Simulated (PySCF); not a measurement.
# C4H6Se at 2 levels of theory: results, times and hardware

C4H6Se (SMILES C1=CC[Se]C1) has 11 atoms, and is taken here as neutral and with spin multiplicity 1. An NMR calculation at the PBE0/pcSseg-1 level (139 basis functions) finished in 25 s in PySCF, on 1 thread of an Arm Neoverse N1.

Neighbour distances: C–Se 1.96 Å, C–C 1.33 to 1.49 Å, C–H 1.09 to 1.10 Å. NMR calculations, computed with PySCF 2.14.0 (with in-house routines). Settings: density fitting. Each run used 1 thread of an Arm Neoverse N1.
- KT2 (pcSseg-2, 291 functions): 79 s; mean C shielding 94.2 ppm, mean H shielding 26.39 ppm, HOMO–LUMO gap 4.07 eV
- PBE0 (pcSseg-1, 139 functions; also field gradients and fields on a grid): 25 s; mean C shielding 95.0 ppm, mean H shielding 26.82 ppm, HOMO–LUMO gap 6.21 eV

No cost ratio is given, since the runs differ in settings.

Times are wall-clock times, each measured once on a shared host, where other jobs can slow it. Results belong to these settings; their convergence is not shown here.
